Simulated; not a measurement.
# Li14: results and run times by method

Li14 has 14 atoms, and is taken here with a charge of −1 and with spin multiplicity 2. A run at the PBE0/def2-TZVPD level (238 basis functions) finished in 45 s, on 4 threads of an Arm Neoverse V1, building on an earlier run.

Neighbour distances: Li–Li 2.70 to 3.18 Å. Single points, computed with an electronic-structure code. Settings: def2-TZVPD (238 functions); unrestricted; no search from other starts; started from an earlier run. Each run used 4 threads of an Arm Neoverse V1.
- PBE: 31 s; energy −105.04737 hartree
- r²SCAN: 2.7 min; energy −105.27385 hartree
- PBE0: 45 s; energy −105.09554 hartree

No ratio to PBE is drawn for r²SCAN or PBE0, because of a start from an earlier run. The highest filled level lies above zero in at least one run, where the extra charge is then held only by the finite basis. ⟨S²⟩ of the unrestricted determinant reaches 1.05, against 0.75 for a pure spin state.

The PBE0 run was launched with `dft run in.yaml --threads 4 --pin off --events-out ev --progress --plain --max-ram 3916MiB`.

Times are wall-clock times, each measured once on a host shared with other jobs, which makes it rough. The times of the program are those of a development build of December 2026. Results belong to these settings; their convergence is not shown here.
